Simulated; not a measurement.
# C2HGa2 at 3 levels of theory: results, times and hardware

C2HGa2 (SMILES [CH]1=[C]2[Ga][Ga]12) has 5 atoms, and is taken here as neutral and with spin multiplicity 2. A run at the CCSD(T)/def2-SVP level (97 basis functions) finished in 86 s, on 2 threads of an AMD EPYC (Zen 3). Every run below took under five minutes.

Neighbour distances: Ga–Ga 2.89 Å, Ga–C 2.08 to 2.38 Å, C–C 1.27 Å, C–H 1.09 Å. Single points, run with an electronic-structure code. Settings: unrestricted. Each run used 2 threads of an AMD EPYC (Zen 3).

| Method | Basis | Energy (hartree) | Correlation energy (hartree) | Dipole (D) | Wall time | Notes |
| --- | --- | --- | --- | --- | --- | --- |
| PBE0 | def2-TZVPD (191 functions) | −3925.86701 | – | 1.32 | 35 s | also forces |
| MP2 | def2-TZVPP (172 functions) | −3923.47198 | −0.70593 | – | 76 s | 20 frozen orbitals |
| CCSD(T) | def2-SVP (97 functions) | −3922.84725 | −0.66968 | – | 86 s | 20 frozen orbitals |

No ratio to PBE0/def2-TZVPD is drawn for MP2/def2-TZVPP or CCSD(T)/def2-SVP, since the runs differ in settings.

The CCSD(T)/def2-SVP run was launched with `dft run input.yaml --threads 2 --pin off --max-ram 4350MiB --events-out events.jsonl --progress --plain --runs-dir runs`.

Times are wall-clock times, each measured once on a shared host, where other jobs can slow it. The times of the program are those of a development build of December 2026. Unless noted, its times include a search for a lower state from other starts. Results belong to these settings; their convergence is not shown here.
